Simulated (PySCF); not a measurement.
# Timings for As3PSeS2: ωB97X-D and PBE0

As3PSeS2 has 7 atoms, and is taken here as neutral and with spin multiplicity 1. An NMR calculation at the PBE0/pcSseg-1 level (236 basis functions) took 66 s in PySCF, on 1 thread of an Arm Neoverse V2. Every run below took under five minutes.

Neighbour distances include: As–Se 2.35 Å, As–As 2.47 to 2.48 Å, P–Se 2.26 Å, As–S 2.24 Å. NMR calculations, computed with PySCF 2.14.0 (with in-house routines). Settings: pcSseg-1 (236 functions); density fitting. Hardware for each run: 1 thread of an Arm Neoverse V2.
- PBE0 (also field gradients, a triplet excitation and fields on a grid): 66 s; HOMO–LUMO gap 4.63 eV
- ωB97X-D: 72 s; HOMO–LUMO gap 7.94 eV

No cost ratio is given, since the runs differ in settings.

Each time is the wall time of a single run on a host shared with other jobs, which makes it rough. Results belong to these settings; their convergence is not shown here.
